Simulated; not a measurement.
# What r²SCAN and PBE0 cost for InSi3H4F

InSi3H4F has 9 atoms, and is taken here as neutral and with spin multiplicity 3, which need not be its ground state. A run at the PBE0/def2-SVPD level (159 basis functions) took 32 s, on 2 threads of an Intel Xeon Platinum 8259CL (Cascade Lake).

Neighbour distances: In–Si 2.72 to 2.74 Å, Si–Si 2.30 to 2.31 Å, Si–F 1.64 Å, Si–H 1.50 to 1.53 Å. Single point, computed with an electronic-structure code. Settings: def2-SVPD (159 functions); unrestricted; core potential. PBE0 took 32 s on 2 threads of an Intel Xeon Platinum 8259CL (Cascade Lake). Result: energy −1160.03435 hartree.

Neighbour distances: In–Si 2.72 to 2.74 Å, Si–Si 2.30 to 2.31 Å, Si–F 1.64 Å, Si–H 1.50 to 1.53 Å. Single point, computed with an electronic-structure code. Settings: def2-SVP (114 functions); unrestricted; no search from other starts; core potential. r²SCAN-D4 took 9.0 s on 2 threads of an Intel Xeon Platinum 8259CL (Cascade Lake). Result: energy −1160.43115 hartree.

The PBE0/def2-SVPD run was launched with `dft run input.yaml --threads 2 --pin off --max-ram 4350MiB --events-out events.jsonl --progress --plain --runs-dir runs`.

Each time is the wall time of a single run on a host shared with other jobs, which makes it rough. The times of the program are those of a development build of December 2026. Unless noted, its times include a search for a lower state from other starts. The results hold for the settings shown, and need not be converged.
